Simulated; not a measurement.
How long does HSE06 take for Sn16Se15?

The system is a supercell of composition Sn16Se15. A run at the HSE06 level (31 atoms, 1×1×1 shifted k mesh) finished in 2.5 min, on 8 threads of an Arm Neoverse V2, building on an earlier run. Every run below took under five minutes.

Cell: 31 atoms, edges of 11.812, 8.416 and 9.117 Å, angles of 90°, 29.24 Å³ per atom. Single points with forces, computed with an electronic-structure code. Settings: a 1×1×1 shifted k mesh; no spin polarisation. Each one ran with 8 threads of an Arm Neoverse V2.

Method  Basis                         Gap (eV)  Largest force (eV/Å)  Wall time  Notes
LDA     PAW (an earlier set), 420 eV  1.15      0.252                 7.9 s
PBE     PAW (an earlier set), 550 eV  1.20      0.026                 13 s
r²SCAN  PAW (an earlier set), 500 eV  1.41      0.293                 16 s
HSE06   PAW (an earlier set), 420 eV  –         0.263                 2.5 min    started from an earlier run; also populations and analysis of states

No ratio to PBE is drawn for r²SCAN or HSE06, since the runs differ in settings. At one k point in this cell, the results of HSE06 may be off.

The HSE06 run was launched with:
    dft run input.yaml --threads 8 --pin off --max-ram 18841MiB --backend cpu --events-out ev --progress --plain --runs-dir out

Times are wall-clock times, each measured once on a shared host, where other jobs can slow it. The program was a development build of December 2026, and later builds may differ in speed. Gaps lie between the cell's highest filled and lowest empty level on the k mesh. The 1×1×1 mesh is coarse, and a denser one would cost more. Results belong to these settings; their convergence is not shown here.
